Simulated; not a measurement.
# SiAsH7O at 12 levels of theory: results, times and hardware

SiAsH7O has 10 atoms, and is taken here as neutral and with spin multiplicity 1. A run at the CCSD(T)/def2-TZVPP level (219 basis functions) needed 81 s, on 4 threads of an Arm Neoverse V1. Every run below took under five minutes.

Neighbour distances include: Si–As 2.37 Å, Si–O 1.65 Å, As–H 1.52 Å, Si–H 1.48 to 1.49 Å. No bond of normal length joins SiAsH5O and H2, which come within 2.27 Å. The geometry need not be a minimum. Single points, computed with an electronic-structure code. Hardware for each run: 4 threads of an Arm Neoverse V1.

| Method | Basis | Energy (hartree) | Correlation energy (hartree) | HOMO–LUMO gap (eV) | Wall time | Notes |
| --- | --- | --- | --- | --- | --- | --- |
| LDA | def2-TZVPP (219 functions) | −2599.80243 | – | – | 0.90 s |  |
| PBE-D4 | def2-TZVPP (219 functions) | −2604.28671 | – | – | 1.5 s |  |
| B97M-V | def2-TZVPP (219 functions) | −2604.35164 | – | – | 7.5 s |  |
| r²SCAN-D4 | def2-TZVPP (219 functions) | −2604.78884 | – | – | 2.9 s |  |
| HF | STO-3G (39 functions) | −2572.77154 | – | – | 0.10 s |  |
| B3LYP-D4 | def2-TZVPP (219 functions) | −2604.94859 | – | – | 2.0 s |  |
| PBE0-D4 | def2-TZVPP (219 functions) | −2604.38561 | – | 7.35 | 2.2 s |  |
| ωB97M-V | def2-TZVPP (219 functions) | −2604.66807 | – | – | 6.5 s |  |
| PBE-QIDH | def2-TZVPP (219 functions) | −2603.96625 | – | – | 3.9 s | 15 frozen orbitals |
| MP2 | def2-QZVPP (426 functions) | −2603.18441 | −0.99128 | – | 16 s | 15 frozen orbitals |
| RPA@PBE | def2-TZVPP (219 functions) | −2603.21029 | −1.12944 | – | 3.4 s | 15 frozen orbitals |
| CCSD(T) | def2-TZVPP (219 functions) | −2602.87245 | −0.73829 | – | 81 s | 15 frozen orbitals |

With matching settings and hardware, PBE-QIDH/def2-TZVPP took about 2.6 times as long as PBE-D4/def2-TZVPP, RPA@PBE/def2-TZVPP about 2.2 times and CCSD(T)/def2-TZVPP about 54 times. No ratio to PBE-D4/def2-TZVPP is drawn for MP2/def2-QZVPP, since the runs differ in settings.

The CCSD(T)/def2-TZVPP run was launched with `dft run in.yaml --threads 4 --pin off --events-out ev --progress --plain --max-ram 9574MiB`.

Times are wall-clock times, each measured once on a shared host, where other jobs can slow it. The times of the program are those of a development build of December 2026. Unless noted, its times include a search for a lower state from other starts. Results belong to these settings; their convergence is not shown here.
